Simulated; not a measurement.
# The cost of calculations on C3H7LiZn

C3H7LiZn (SMILES [Li][Zn][CH](C)C) has 12 atoms, and is taken here as neutral and with spin multiplicity 1. A run at the CCSD(T)/def2-SVP level (117 basis functions) needed 23 s, on 2 threads of an Intel Xeon at 2.7 GHz.

Neighbour distances: Zn–C 2.02 Å, Li–Zn 2.58 Å, C–C 1.52 Å, C–H 1.10 to 1.11 Å. Single points, computed with an electronic-structure code. Each one ran with 2 threads of an Intel Xeon at 2.7 GHz.

| Method | Basis | Energy (hartree) | Correlation energy (hartree) | HOMO–LUMO gap (eV) | Dipole (D) | Wall time | Notes |
| --- | --- | --- | --- | --- | --- | --- | --- |
| PBE0 | def2-TZVPD (242 functions) | −1905.04504 | – | 3.01 | 5.57 | 11 s | also forces |
| MP2 | def2-TZVPP (274 functions) | −1904.35244 | −1.41385 | – | – | 11 s | 8 frozen orbitals |
| CCSD(T) | def2-SVP (117 functions) | −1903.42997 | −0.86715 | – | – | 23 s | 8 frozen orbitals |

No ratio to PBE0/def2-TZVPD is drawn for MP2/def2-TZVPP or CCSD(T)/def2-SVP, since the runs differ in settings.

The CCSD(T)/def2-SVP run was launched with `dft run input.yaml --threads 2 --pin off --max-ram 4350MiB --events-out events.jsonl --progress --plain --runs-dir runs`.

Times are wall-clock times, each measured once on a host shared with other jobs, which makes it rough. The times of the program are those of a development build of December 2026. Unless noted, its times include a search for a lower state from other starts. The results hold for the settings shown, and need not be converged.
